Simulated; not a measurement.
# CsBrF6 at 2 levels of theory: results, times and hardware

The system is a crystal of composition CsBrF6. A relaxation of cell and atoms at the r²SCAN+rVV10 level (8 atoms, 4×4×4 k mesh) needed 34 s, on 2 threads of an AMD EPYC 7R13 (Zen 3).

Starting cell: 8 atoms, space group Fm-3m, edges of 6.840 Å, angles of 60°, 28.28 Å³ per atom. Relaxation of cell and atoms, computed with an electronic-structure code. Settings: plane waves to 500 eV with PAW; a 4×4×4 k mesh; no spin polarisation. r²SCAN+rVV10 took 34 s on 2 threads of an AMD EPYC 7R13 (Zen 3). Result: relaxed volume 28.19 Å³/atom, gap 4.38 eV.

Starting cell: 8 atoms, space group Fm-3m, edges of 6.125 Å, angles of 60°, 20.31 Å³ per atom. Relaxation of cell and atoms, run with an electronic-structure code. Settings: plane waves to 420 eV with PAW; a 4×4×4 k mesh; no spin polarisation. PBE took 41 s on 1 thread of an Arm Neoverse V2. Result: relaxed volume 29.18 Å³/atom, gap 4.03 eV.

The r²SCAN+rVV10 run was launched with `dft run input.yaml --threads 2 --pin off --max-ram 29491MiB --backend cpu --events-out ev --progress --plain --runs-dir out`.

Times are wall-clock times, each measured once on a shared host, where other jobs can slow it. The times of the program are those of a development build of December 2026. Gaps are read on the k mesh, which can miss the band edges. Results belong to these settings; their convergence is not shown here.
